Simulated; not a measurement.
BaTe at 2 levels of theory: results, times and hardware

The system is a crystal of composition BaTe. A run at the r²SCAN level (2 atoms, 8×8×8 k mesh) took 22 s, on 1 thread of an Arm Neoverse V2, building on an earlier run. Every run below took under a minute.

Cell: 2 atoms, space group Fm-3m, edges of 4.995 Å, angles of 120°, 120° and 90°, 44.07 Å³ per atom. Single points, computed with an electronic-structure code. Settings: an 8×8×8 k mesh; no spin polarisation. Each run used 1 thread of an Arm Neoverse V2.

Method  Basis        Gap (eV)  Pressure (GPa)  Wall time  Notes
PBE     PAW, 420 eV  1.65      0.0             39 s       also forces, stress, bands on a path, DOS, Bader charges and populations
r²SCAN  PAW, 500 eV  2.00      –               22 s       started from an earlier run; also analysis of states

No ratio is drawn from the two times, since the runs differ in settings.

The r²SCAN run was launched with:
    dft run input.yaml --threads 1 --pin off --max-ram 2560MiB --backend cpu --events-out ev --progress --plain --runs-dir out

Times are wall-clock times, each measured once on a host shared with other jobs, which makes it rough. The program was a development build of December 2026, and later builds may differ in speed. Gaps are read on the k mesh, which can miss the band edges. Results belong to these settings; their convergence is not shown here.
